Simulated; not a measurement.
The cost of calculations on C2H6B2FLi

C2H6B2FLi has 12 atoms, and is taken here as neutral and with spin multiplicity 1. A run at the r²SCAN-D4/def2-SVP level (109 basis functions) needed 1.8 s, on 2 threads of an Intel Xeon at 2.7 GHz. Every run below took under ten seconds.

Neighbour distances include: B–F 1.35 Å, B–C 1.50 to 1.59 Å, Li–C 2.08 Å, Li–B 2.23 to 2.26 Å. Single points, run with an electronic-structure code. Each run used 2 threads of an Intel Xeon at 2.7 GHz.

Method     Basis                     Energy (hartree)  Wall time  Notes
r²SCAN-D4  def2-SVP (109 functions)  −236.65860        1.8 s      no search from other starts
HF         STO-3G (36 functions)     −232.47727        0.22 s

No cost ratio is given, since the runs differ in settings.

The r²SCAN-D4/def2-SVP run was launched with:
    dft run input.yaml --threads 2 --pin off --max-ram 4350MiB --events-out events.jsonl --progress --plain --runs-dir runs

Each time is the wall time of a single run on a shared host, where other jobs can slow it. The program was a development build of December 2026, and later builds may differ in speed. Unless noted, its times include a search for a lower state from other starts. Results belong to these settings; their convergence is not shown here.
